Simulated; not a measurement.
# Timings for CH3AlCa: HF and r²SCAN

CH3AlCa (SMILES [CH2]1[AlH][Ca]1) has 6 atoms, and is taken here as neutral and with spin multiplicity 1. A run at the r²SCAN-D4/def2-SVP level (71 basis functions) finished in 1.2 s, on 2 threads of an Intel Xeon at 2.7 GHz.

Neighbour distances include: Ca–Al 2.74 Å, Ca–C 2.38 Å, Al–C 1.96 Å, Al–H 1.70 Å. Single points, computed with an electronic-structure code. Hardware for each run: 2 threads of an Intel Xeon at 2.7 GHz.

| Method | Basis | Energy (hartree) | Wall time | Notes |
| --- | --- | --- | --- | --- |
| r²SCAN-D4 | def2-SVP (71 functions) | −959.55469 | 1.2 s | no search from other starts |
| HF | STO-3G (30 functions) | −947.96164 | 0.16 s |  |

No cost ratio is given, since the runs differ in settings.

The r²SCAN-D4/def2-SVP run was launched with `dft run input.yaml --threads 2 --pin off --max-ram 4350MiB --events-out events.jsonl --progress --plain --runs-dir runs`.

Times are wall-clock times, each measured once on a host shared with other jobs, which makes it rough. The times of the program are those of a development build of December 2026. Unless noted, its times include a search for a lower state from other starts. Results belong to these settings; their convergence is not shown here.
